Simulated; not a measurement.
# Timings for CHBrSi2: PBE0 and CCSD(T)

CHBrSi2 has 5 atoms, and is taken here as neutral and with spin multiplicity 1. A run at the CCSD(T)/def2-TZVP level (159 basis functions) finished in 56 s, on 2 threads of an Intel Xeon at 2.5 GHz (Skylake/Cascade Lake). Every run below took under a minute.

Neighbour distances: Si–Br 2.61 Å, Si–C 1.78 Å, C–H 1.09 Å. Single points, run with an electronic-structure code. Each run used 2 threads of an Intel Xeon at 2.5 GHz (Skylake/Cascade Lake).
- PBE0 (def2-TZVPD, 189 functions; also forces): 12 s; energy −3191.25471 hartree, HOMO–LUMO gap 3.71 eV, dipole 1.58 D
- CCSD(T) (def2-TZVP, 159 functions; 20 frozen orbitals): 56 s; energy −3189.40469 hartree, correlation energy −0.68317 hartree

No cost ratio is given, since the runs differ in settings.

The CCSD(T)/def2-TZVP run was launched with `dft run input.yaml --threads 2 --pin off --max-ram 4350MiB --events-out events.jsonl --progress --plain --runs-dir runs`.

Times are wall-clock times, each measured once on a shared host, where other jobs can slow it. The program was a development build of December 2026, and later builds may differ in speed. Unless noted, its times include a search for a lower state from other starts. Results belong to these settings; their convergence is not shown here.
